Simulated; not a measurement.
# C5H10Si at 3 levels of theory: results, times and hardware

C5H10Si (SMILES C=CC1CC1[SiH3]) has 16 atoms, and is taken here as neutral and with spin multiplicity 1. A run at the CCSD(T)/def2-SVP level (138 basis functions) finished in 13 s, on 2 threads of an Intel Xeon 6975P-C (Granite Rapids). Every run below took under a minute.

Neighbour distances: Si–C 1.88 Å, C–C 1.35 to 1.54 Å, Si–H 1.51 Å, C–H 1.10 to 1.11 Å. Single points, computed with an electronic-structure code. Hardware for each run: 2 threads of an Intel Xeon 6975P-C (Granite Rapids).
- MP2 (def2-TZVPP, 337 functions; 10 frozen orbitals): 9.9 s; energy −485.07445 hartree, correlation energy −0.95734 hartree
- CCSD(T) (def2-SVP, 138 functions; 10 frozen orbitals): 13 s; energy −484.69462 hartree, correlation energy −0.88881 hartree

No cost ratio is given, since the runs differ in settings.

Another geometry was used too. Neighbour distances: Si–C 1.88 Å, C–C 1.32 to 1.52 Å, Si–H 1.46 Å, C–H 1.08 to 1.09 Å. Single point, computed with an electronic-structure code. Settings: def2-SVP (138 functions); no search from other starts. r²SCAN-D4 took 2.3 s on 2 threads of an Intel Xeon 6975P-C (Granite Rapids). Result: energy −485.59868 hartree, HOMO–LUMO gap 5.65 eV.

The CCSD(T)/def2-SVP run was launched with `dft run input.yaml --threads 2 --pin off --max-ram 5220MiB --events-out events.jsonl --progress --plain --runs-dir runs`.

Times are wall-clock times, each measured once on a shared host, where other jobs can slow it. The program was a development build of December 2026, and later builds may differ in speed. Unless noted, its times include a search for a lower state from other starts. The results hold for the settings shown, and need not be converged.
